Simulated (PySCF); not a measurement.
# C2H8OSeSi at 2 levels of theory: results, times and hardware

C2H8OSeSi (SMILES COC[SiH2][SeH]) has 13 atoms, and is taken here as neutral and with spin multiplicity 1. An NMR calculation at the PBE0/pcSseg-1 level (156 basis functions) needed 12 s in PySCF, on 1 thread of an AMD EPYC 7R13 (Zen 3). Every run below took under a minute.

Neighbour distances include: Si–Se 2.27 Å, Si–C 1.91 Å, C–O 1.40 to 1.41 Å, Se–H 1.43 Å. NMR calculations, run with PySCF 2.14.0 (with in-house routines). Settings: pcSseg-1 (156 functions); density fitting. Each run used 1 thread of an AMD EPYC 7R13 (Zen 3).
- PBE0: 12 s; mean C shielding 125.0 ppm, mean H shielding 28.21 ppm, HOMO–LUMO gap 6.88 eV
- mPW1PW91 (continuum solvent, cyclohexane): 13 s; mean C shielding 124.3 ppm, mean H shielding 28.21 ppm, HOMO–LUMO gap 7.06 eV

No cost ratio is given, since the runs differ in settings.

Times are wall-clock times, each measured once on a shared host, where other jobs can slow it. Results belong to these settings; their convergence is not shown here.
